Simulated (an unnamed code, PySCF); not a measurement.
# How long does CCSD(T) take for C4H8O2?

C4H8O2 (SMILES COC1OC1C) has 14 atoms, and is taken here as neutral and with spin multiplicity 1. A run at the CCSD(T)/def2-SVP level (124 basis functions) finished in 32 s in the unnamed code, on 2 threads of an Arm Neoverse V1.

Neighbour distances: C–O 1.38 to 1.45 Å, C–C 1.47 to 1.51 Å, C–H 1.11 to 1.12 Å. Single points, computed with the unnamed code. Hardware for each run: 2 threads of an Arm Neoverse V1.

| Method | Basis | Energy (hartree) | Correlation energy (hartree) | Wall time | Notes |
| --- | --- | --- | --- | --- | --- |
| MP2 | def2-TZVPP (298 functions) | −307.07106 | −1.15235 | 11 s | 6 frozen orbitals |
| CCSD(T) | def2-SVP (124 functions) | −306.57308 | −1.00938 | 32 s | 6 frozen orbitals |

No cost ratio is given, since the runs differ in settings.

Another geometry was used too. Neighbour distances: C–O 1.36 to 1.43 Å, C–C 1.46 to 1.50 Å, C–H 1.10 to 1.11 Å. Single points, run with PySCF 2.14.0 (with in-house routines). Settings: density fitting. Each one ran with 1 thread of an AMD EPYC.

| Method | Basis | Energy (hartree) | HOMO–LUMO gap (eV) | Dipole (D) | Notes |
| --- | --- | --- | --- | --- | --- |
| TPSS | 6-311G** (156 functions) | −307.76728 | 7.33 | 1.06 |  |
| B3LYP | def2-TZVP (234 functions) | −307.76883 | 9.02 | 1.37 | continuum solvent, chloroform |

The CCSD(T)/def2-SVP run was launched with `dft run input.yaml --threads 2 --pin off --max-ram 5220MiB --events-out events.jsonl --progress --plain --runs-dir runs`.

Each time is the wall time of a single run on a shared host, where other jobs can slow it. The unnamed code was a development build of December 2026, and later builds may differ in speed. Unless noted, its times include a search for a lower state from other starts. Results belong to these settings; their convergence is not shown here.
